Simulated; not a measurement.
How long does CCSD(T) take for Al4P5?

Al4P5 has 9 atoms, and is taken here with a charge of −1 and with spin multiplicity 1. A run at the CCSD(T)/def2-SVPD level (216 basis functions) took 93 s, on 4 threads of an Arm Neoverse V2, building on an earlier run. Every run below took under five minutes.

Neighbour distances: P–P 2.24 to 2.34 Å, Al–P 2.24 to 2.73 Å, Al–Al 2.75 to 2.95 Å. Single points, run with an electronic-structure code. Settings: no search from other starts; started from an earlier run. Hardware for each run: 4 threads of an Arm Neoverse V2.

Method      Basis                       Energy (hartree)  Correlation energy (hartree)  HOMO–LUMO gap (eV)  Wall time  Notes
BLYP-D4     def2-TZVPD (387 functions)  −2676.85283       –                             1.46                14 s
revPBE-D4   def2-TZVPD (387 functions)  −2676.35613       –                             1.47                12 s
r²SCAN-D4   def2-TZVPD (387 functions)  −2676.58342       –                             1.64                26 s
PBE0-D4     def2-TZVPD (387 functions)  −2675.74978       –                             2.70                29 s
r²SCANh-D4  def2-TZVPD (387 functions)  −2676.56213       –                             2.11                39 s
RPA@PBE     def2-SVPD (216 functions)   −2672.02914       −1.46858                      –                   11 s       45 frozen orbitals
CCSD(T)     def2-SVPD (216 functions)   −2671.66423       −1.01588                      –                   93 s       45 frozen orbitals

No ratio to BLYP-D4/def2-TZVPD is drawn for the higher levels, because of different settings or a start from an earlier run.

The CCSD(T)/def2-SVPD run was launched with:
    dft run in.yaml --threads 4 --pin off --events-out ev --progress --plain --max-ram 4787MiB

Times are wall-clock times, each measured once on a shared host, where other jobs can slow it. The program was a development build of December 2026, and later builds may differ in speed. Results belong to these settings; their convergence is not shown here.
